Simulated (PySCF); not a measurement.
What PBE and PBE0 cost for C9H16P

C9H16P (SMILES CC(C)C[P-]C1=CCCC1) has 26 atoms, and is taken here with a charge of −1 and with spin multiplicity 1. An NMR calculation at the PBE0/pcSseg-1 level (257 basis functions) took 1.8 min in PySCF, on 1 thread of an Arm Neoverse N1.

Neighbour distances: C–P 1.77 to 1.88 Å, C–C 1.37 to 1.54 Å, C–H 1.09 to 1.12 Å. NMR calculations, run with PySCF 2.14.0 (with in-house routines). Settings: pcSseg-1 (257 functions); density fitting. Each one ran with 1 thread of an Arm Neoverse N1.

Method  Mean C shielding (ppm)  Mean H shielding (ppm)  HOMO–LUMO gap (eV)  Wall time  Notes
PBE     122.2                   29.43                   2.39                2.3 min
PBE0    127.5                   29.50                   5.05                1.8 min    continuum solvent, water

No ratio is drawn from the two times, since the runs differ in settings.

Each time is the wall time of a single run on a host shared with other jobs, which makes it rough. The results hold for the settings shown, and need not be converged.
